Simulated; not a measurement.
Timings for CH4AlInS: HF and r²SCAN

CH4AlInS has 8 atoms, and is taken here as neutral and with spin multiplicity 1. A run at the r²SCAN-D4/def2-SVP level (96 basis functions) took 3.9 s, on 2 threads of an Arm Neoverse N1. Every run below took under ten seconds.

Neighbour distances include: In–S 2.59 Å, Al–S 2.34 Å, C–S 1.88 Å, Al–C 2.02 Å. No bond of normal length joins CH2AlInS, H and H, which come within 0.97 Å. Single points, computed with an electronic-structure code. Each one ran with 2 threads of an Arm Neoverse N1.

Method     Basis                    Energy (hartree)  Wall time  Notes
r²SCAN-D4  def2-SVP (96 functions)  −871.00109        3.9 s      no search from other starts; core potential
HF         STO-3G (54 functions)    −6354.64230       0.83 s

No cost ratio is given, since the runs differ in settings.

The r²SCAN-D4/def2-SVP run was launched with:
    dft run input.yaml --threads 2 --pin off --max-ram 4350MiB --events-out events.jsonl --progress --plain --runs-dir runs

Each time is the wall time of a single run on a host shared with other jobs, which makes it rough. The times of the program are those of a development build of December 2026. Unless noted, its times include a search for a lower state from other starts. The results hold for the settings shown, and need not be converged.
